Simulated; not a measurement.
# The cost of calculations on C3H6BBr

C3H6BBr has 11 atoms, and is taken here as neutral and with spin multiplicity 1. A run at the CCSD(T)/def2-TZVPP level (256 basis functions) took 4.8 min, on 4 threads of an Arm Neoverse V1.

Neighbour distances include: C–Br 1.89 Å, C–C 1.40 Å, B–C 1.74 to 1.77 Å, C–H 1.08 Å. Single points, run with an electronic-structure code. Each run used 4 threads of an Arm Neoverse V1.

| Method | Basis | Energy (hartree) | Correlation energy (hartree) | HOMO–LUMO gap (eV) | Dipole (D) | Wall time | Notes |
| --- | --- | --- | --- | --- | --- | --- | --- |
| LDA | def2-TZVPP (256 functions) | −2711.99017 | – | 4.89 | – | 1.6 s |  |
| revPBE-D4 | def2-TZVPP (256 functions) | −2716.70377 | – | 4.90 | – | 2.5 s |  |
| B97M-V | def2-TZVPP (256 functions) | −2716.49128 | – | 5.38 | – | 12 s |  |
| r²SCAN-D4 | def2-TZVPP (256 functions) | −2716.83400 | – | 5.31 | 1.64 | 7.0 s | also forces |
| BHLYP-D4 | def2-TZVPP (256 functions) | −2716.83959 | – | 8.95 | – | 4.2 s |  |
| HSE06-D4 | def2-TZVPP (256 functions) | −2716.45980 | – | 6.19 | – | 4.3 s |  |
| PBE0-D4 | def2-TZVPP (256 functions) | −2716.46503 | – | 6.97 | – | 4.0 s |  |
| B2PLYP | def2-TZVPP (256 functions) | −2716.41020 | – | – | – | 8.0 s | 13 frozen orbitals |
| MP2 | def2-QZVPP (497 functions) | −2715.48991 | −1.25882 | – | – | 35 s | 13 frozen orbitals |
| RPA@PBE | def2-TZVPP (256 functions) | −2715.56668 | −1.44326 | – | – | 7.0 s | 13 frozen orbitals |
| CCSD(T) | def2-TZVPP (256 functions) | −2715.15107 | −0.97574 | – | – | 4.8 min | 13 frozen orbitals |

With matching settings and hardware, B2PLYP/def2-TZVPP took about 5.0 times as long as LDA/def2-TZVPP, RPA@PBE/def2-TZVPP about 4.4 times and CCSD(T)/def2-TZVPP about 180 times. No ratio to LDA/def2-TZVPP is drawn for r²SCAN-D4/def2-TZVPP or MP2/def2-QZVPP, since the runs differ in settings.

The CCSD(T)/def2-TZVPP run was launched with `dft run in.yaml --threads 4 --pin off --events-out ev --progress --plain --max-ram 10444MiB`.

Times are wall-clock times, each measured once on a host shared with other jobs, which makes it rough. The times of the program are those of a development build of December 2026. Unless noted, its times include a search for a lower state from other starts. Results belong to these settings; their convergence is not shown here.
